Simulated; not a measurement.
# What PBE and CCSD(T) cost for OsCu4

OsCu4 has 5 atoms, and is taken here as neutral and with spin multiplicity 1. A run at the CCSD(T)/def2-SVP level (156 basis functions) needed 3.7 min, on 4 threads of an Arm Neoverse V2, building on an earlier run.

Neighbour distances: Os–Cu 2.45 Å, Cu–Cu 2.40 Å. Single points, computed with an electronic-structure code. Settings: no search from other starts; core potential; started from an earlier run. Each one ran with 4 threads of an Arm Neoverse V2.

| Method | Basis | Energy (hartree) | Correlation energy (hartree) | HOMO–LUMO gap (eV) | Wall time | Notes |
| --- | --- | --- | --- | --- | --- | --- |
| BLYP-D4 | def2-TZVP (220 functions) | −6653.18986 | – | – | 15 s |  |
| PBE-D4 | def2-TZVP (220 functions) | −6651.87064 | – | – | 14 s | also forces |
| r²SCAN-D4 | def2-TZVP (220 functions) | −6652.74525 | – | 0.13 | 34 s |  |
| PBE0-D4 | def2-TZVP (220 functions) | −6651.75073 | – | 2.18 | 17 s |  |
| PBE-QIDH | def2-TZVP (220 functions) | −6650.42843 | – | – | 82 s | 36 frozen orbitals |
| CCSD(T) | def2-SVP (156 functions) | −6646.11131 | −1.57697 | – | 3.7 min | 36 frozen orbitals |

No ratio to PBE-D4/def2-TZVP is drawn for the higher levels, since the runs differ in settings.

The CCSD(T)/def2-SVP run was launched with `dft run in.yaml --threads 4 --pin off --events-out ev --progress --plain --max-ram 8704MiB`.

Each time is the wall time of a single run on a host shared with other jobs, which makes it rough. The program was a development build of December 2026, and later builds may differ in speed. Results belong to these settings; their convergence is not shown here.
